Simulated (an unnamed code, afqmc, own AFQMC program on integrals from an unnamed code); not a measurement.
What PBE and CCSDT(Q) cost for GeNH2

GeNH2 has 4 atoms, and is taken here with a charge of +1 and with spin multiplicity 5, which need not be its ground state. A run at the CCSDT(Q)/cc-pVTZ level (101 basis functions) needed 38 s in the unnamed code, on one NVIDIA H100 GPU and 2 threads of an AMD EPYC 7R13 (Zen 3).

Neighbour distances: Ge–N 2.32 Å, N–H 1.02 Å. Single points, run with the unnamed code.

Method         Basis                    Energy (hartree)  Correlation energy (hartree)  Wall time  Hardware                                             Notes
PBE            cc-pVTZ (101 functions)  −2132.09016       –                             4.9 s      1 × NVIDIA H100 + 2 threads, AMD EPYC 7R13 (Zen 3)   unrestricted
r²SCAN         cc-pVTZ (101 functions)  −2132.44310       –                             6.5 s      1 × NVIDIA H100 + 2 threads, AMD EPYC 7R13 (Zen 3)   unrestricted
HF             cc-pVTZ (101 functions)  −2130.61739       –                             1.8 s      1 thread, AMD EPYC 7R13 (Zen 3)                      unrestricted
B3LYP          cc-pVTZ (101 functions)  −2132.51808       –                             3.5 s      1 × NVIDIA H100 + 2 threads, AMD EPYC 7R13 (Zen 3)   unrestricted
PBE0           cc-pVTZ (101 functions)  −2132.15239       –                             4.0 s      1 × NVIDIA H100 + 2 threads, AMD EPYC 7R13 (Zen 3)   unrestricted
ωB97M-V        cc-pVTZ (101 functions)  −2132.33316       –                             6.0 s      1 × NVIDIA H100 + 2 threads, AMD EPYC 7R13 (Zen 3)   unrestricted
B2PLYP         cc-pVTZ (101 functions)  −2132.02216       –                             6.0 s      1 × NVIDIA H100 + 2 threads, AMD EPYC 7R13 (Zen 3)   15 frozen orbitals; unrestricted
MP2            cc-pVDZ (51 functions)   −2130.69022       −0.16007                      1.7 s      1 thread, Intel Xeon Platinum 8259CL (Cascade Lake)  15 frozen orbitals; unrestricted; density fitting
RPA@PBE        cc-pVTZ (101 functions)  −2130.98818       −0.40803                      9.5 s      1 × NVIDIA H100 + 2 threads, AMD EPYC 7R13 (Zen 3)   15 frozen orbitals; unrestricted
MRCISD+Q(4,7)  STO-3G (25 functions)    −2106.34678       –                             1.2 s      1 thread, Intel Xeon Platinum 8259CL (Cascade Lake)  restricted open-shell
CCSD(T)        cc-pVTZ (101 functions)  −2130.85201       −0.23459                      9.0 s      1 × NVIDIA H100 + 2 threads, AMD EPYC 7R13 (Zen 3)   15 frozen orbitals; unrestricted
CCSDT          STO-3G (25 functions)    −2106.34629       −0.05709                      2.1 s      1 thread, Intel Xeon Platinum 8259CL (Cascade Lake)  15 frozen orbitals; unrestricted; density fitting; also forces
CCSDT(Q)       cc-pVTZ (101 functions)  −2130.85324       −0.23582                      38 s       1 × NVIDIA H100 + 2 threads, AMD EPYC 7R13 (Zen 3)   15 frozen orbitals; unrestricted

No ratio to PBE/cc-pVTZ is drawn for the higher levels, because of different hardware or settings or searches for a lower state. CCSDT(Q)/cc-pVTZ lies 1.23 millihartree below CCSD(T)/cc-pVTZ.

The geometry is the same as above. Single point, computed with afqmc (an in-house AFQMC program). Settings: cc-pVTZ (101 functions); unrestricted; 10 correlated electrons; integrals made beforehand. AFQMC/CISD (phaseless, with the CISD trial state; statistical error 0.18 millihartree) result: energy −2130.85255 hartree.

The CCSDT(Q)/cc-pVTZ run was launched with:
    dft run in.yaml --threads 2 --pin off --events-out ev --progress --plain --max-ram 24576MiB --backend cuda --devices 0, --max-vram 18GiB

Times are wall-clock times, each measured once on a host shared with other jobs, which makes it rough. Other jobs may have used the GPU too. The unnamed code was a development build of December 2026, and later builds may differ in speed. Unless noted, its times include a search for a lower state from other starts. Results belong to these settings; their convergence is not shown here.
